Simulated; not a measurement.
# The cost of calculations on C2H3FSe

C2H3FSe (SMILES FCC=[Se]) has 7 atoms, and is taken here as neutral and with spin multiplicity 1. A run at the CCSD(T)/def2-TZVPP level (183 basis functions) took 93 s, on 2 threads of an Arm Neoverse V1.

Neighbour distances: C–Se 1.75 Å, C–F 1.36 Å, C–C 1.48 Å, C–H 1.09 to 1.10 Å. Single points, run with an electronic-structure code. Each run used 2 threads of an Arm Neoverse V1.

| Method | Basis | Energy (hartree) | Correlation energy (hartree) | HOMO–LUMO gap (eV) | Dipole (D) | Wall time | Notes |
| --- | --- | --- | --- | --- | --- | --- | --- |
| BLYP-D4 | def2-TZVPP (183 functions) | −2579.45382 | – | 1.75 | – | 2.2 s |  |
| revPBE-D4 | def2-TZVPP (183 functions) | −2579.20848 | – | 1.79 | – | 2.2 s |  |
| B97M-V | def2-TZVPP (183 functions) | −2578.97145 | – | 2.29 | – | 11 s |  |
| r²SCAN-D4 | def2-TZVPP (183 functions) | −2579.34578 | – | 2.06 | 2.94 | 6.0 s | also forces |
| BHLYP-D4 | def2-TZVPP (183 functions) | −2579.34927 | – | 5.81 | – | 3.3 s |  |
| HSE06-D4 | def2-TZVPP (183 functions) | −2578.96807 | – | 3.01 | – | 3.6 s |  |
| PBE0-D4 | def2-TZVPP (183 functions) | −2578.97362 | – | 3.79 | – | 3.1 s |  |
| B2PLYP | def2-TZVPP (183 functions) | −2578.94425 | – | – | – | 6.5 s | 12 frozen orbitals |
| MP2 | def2-QZVPP (350 functions) | −2578.04098 | −1.19327 | – | – | 22 s | 12 frozen orbitals |
| RPA@PBE | def2-TZVPP (183 functions) | −2578.04836 | −1.30848 | – | – | 6.0 s | 12 frozen orbitals |
| CCSD(T) | def2-TZVPP (183 functions) | −2577.69109 | −0.89857 | – | – | 93 s | 12 frozen orbitals |

With matching settings and hardware, B2PLYP/def2-TZVPP took about 3.0 times as long as BLYP-D4/def2-TZVPP, RPA@PBE/def2-TZVPP about 2.8 times and CCSD(T)/def2-TZVPP about 43 times. No ratio to BLYP-D4/def2-TZVPP is drawn for r²SCAN-D4/def2-TZVPP or MP2/def2-QZVPP, since the runs differ in settings.

The CCSD(T)/def2-TZVPP run was launched with `dft run in.yaml --threads 2 --pin off --events-out ev --progress --plain --max-ram 4352MiB`.

Each time is the wall time of a single run on a host shared with other jobs, which makes it rough. The times of the program are those of a development build of December 2026. Unless noted, its times include a search for a lower state from other starts. The results hold for the settings shown, and need not be converged.
